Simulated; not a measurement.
# C2H4NSi: results and run times by method

C2H4NSi (SMILES [CH2-][Si]#CN) has 8 atoms, and is taken here with a charge of −1 and with spin multiplicity 1. A run at the CCSD(T)/def2-TZVPPD level (227 basis functions) took 1.8 min, on 2 threads of an Arm Neoverse V2. Every run below took under five minutes.

Neighbour distances: Si–C 1.77 to 1.90 Å, C–N 1.31 Å, N–H 1.02 to 1.03 Å, C–H 1.09 Å. Single points, computed with an electronic-structure code. Settings: def2-TZVPPD (227 functions). Hardware for each run: 2 threads of an Arm Neoverse V2.
- PBE-D4: 2.7 s; energy −422.51330 hartree
- r²SCAN-D4: 6.0 s; energy −422.71296 hartree
- B3LYP-D4: 3.4 s; energy −422.85793 hartree
- PBE0-D4: 3.4 s; energy −422.53930 hartree, HOMO–LUMO gap 3.90 eV
- ωB97M-V: 13 s; energy −422.74447 hartree
- CCSD(T) (8 frozen orbitals): 1.8 min; energy −422.09292 hartree, correlation energy −0.72222 hartree

With matching settings and hardware, r²SCAN-D4 took about 2.3 times as long as PBE-D4, ωB97M-V about 4.9 times and CCSD(T) about 42 times.

The CCSD(T) run was launched with `dft run in.yaml --threads 2 --pin off --events-out ev --progress --plain --max-ram 4352MiB`.

Each time is the wall time of a single run on a host shared with other jobs, which makes it rough. The times of the program are those of a development build of December 2026. Unless noted, its times include a search for a lower state from other starts. The results hold for the settings shown, and need not be converged.
